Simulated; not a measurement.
# How long does PBE0 take for C12H8S2Se3?

C12H8S2Se3 (SMILES Sc1ccc(-c2ccc(-c3ccc(S)[se]3)[se]2)[se]1) has 25 atoms, and is taken here as neutral and with spin multiplicity 3, which need not be its ground state. A run at the PBE0-D4/def2-TZVP level (638 basis functions) needed 14 s, on one NVIDIA H100 GPU and 2 threads of an AMD EPYC 7R13 (Zen 3).

Neighbour distances include: C–Se 1.89 to 1.91 Å, C–S 1.76 Å, C–C 1.39 to 1.44 Å, S–H 1.36 Å. Single points, run with an electronic-structure code. Settings: def2-TZVP (638 functions); unrestricted; no search from other starts; density fitting. Each run used one NVIDIA H100 GPU and 2 threads of an AMD EPYC 7R13 (Zen 3).

| Method | Energy (hartree) | Wall time | Notes |
| --- | --- | --- | --- |
| PBE-D4 | −8461.28764 | 8.0 s | started from an earlier run |
| PBE0-D4 | −8461.58641 | 14 s |  |

No ratio is drawn from the two times, since the runs differ in settings.

The PBE0-D4 run was launched with `dft run in.yaml --threads 2 --pin off --events-out ev --progress --plain --max-ram 32768MiB --backend cuda --devices 0, --max-vram 18GiB`.

Times are wall-clock times, each measured once on a shared host, where other jobs can slow it. Other jobs may have used the GPU too. The times of the program are those of a development build of December 2026. The results hold for the settings shown, and need not be converged.
